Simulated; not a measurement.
# How long does r²SCAN take for CH7MgNSn?

CH7MgNSn has 11 atoms, and is taken here as neutral and with spin multiplicity 1. A run at the r²SCAN-D4/def2-SVP level (107 basis functions) finished in 2.3 s, on 2 threads of an Arm Neoverse V1. Every run below took under ten seconds.

Neighbour distances include: Mg–Sn 2.55 Å, Sn–N 2.16 Å, Sn–H 1.86 Å, N–H 1.01 Å. No bond of normal length joins CH4 and MgSnNH3, which come within 2.33 Å. Single points, run with an electronic-structure code. Each one ran with 2 threads of an Arm Neoverse V1.

| Method | Basis | Energy (hartree) | Wall time | Notes |
| --- | --- | --- | --- | --- |
| r²SCAN-D4 | def2-SVP (107 functions) | −511.26860 | 2.3 s | no search from other starts; core potential |
| HF | STO-3G (53 functions) | −6255.53264 | 0.42 s |  |

No ratio is drawn from the two times, since the runs differ in settings.

The r²SCAN-D4/def2-SVP run was launched with `dft run input.yaml --threads 2 --pin off --max-ram 4350MiB --events-out events.jsonl --progress --plain --runs-dir runs`.

Each time is the wall time of a single run on a shared host, where other jobs can slow it. The times of the program are those of a development build of December 2026. Unless noted, its times include a search for a lower state from other starts. Results belong to these settings; their convergence is not shown here.
